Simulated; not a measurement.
# The cost of calculations on CBF2O

CBF2O (SMILES F[B-]1(F)[C]=[O+]1) has 5 atoms, and is taken here as neutral and with spin multiplicity 2. A run at the r²SCAN-D4/def2-SVP level (70 basis functions) needed 2.8 s, on 1 thread of an Arm Neoverse V1. Every run below took under ten seconds.

Neighbour distances: C–O 1.21 Å, B–F 1.32 Å, B–O 1.62 Å, B–C 1.59 Å. Single points, run with an electronic-structure code. Settings: unrestricted. Each one ran with 1 thread of an Arm Neoverse V1.

| Method | Basis | Energy (hartree) | Wall time | Notes |
| --- | --- | --- | --- | --- |
| r²SCAN-D4 | def2-SVP (70 functions) | −337.47422 | 2.8 s | no search from other starts |
| HF | STO-3G (25 functions) | −331.71235 | 0.16 s |  |

No cost ratio is given, since the runs differ in settings.

The r²SCAN-D4/def2-SVP run was launched with `dft run input.yaml --threads 1 --pin off --max-ram 2610MiB --events-out events.jsonl --progress --plain --runs-dir runs`.

Times are wall-clock times, each measured once on a host shared with other jobs, which makes it rough. The times of the program are those of a development build of December 2026. Unless noted, its times include a search for a lower state from other starts. Results belong to these settings; their convergence is not shown here.
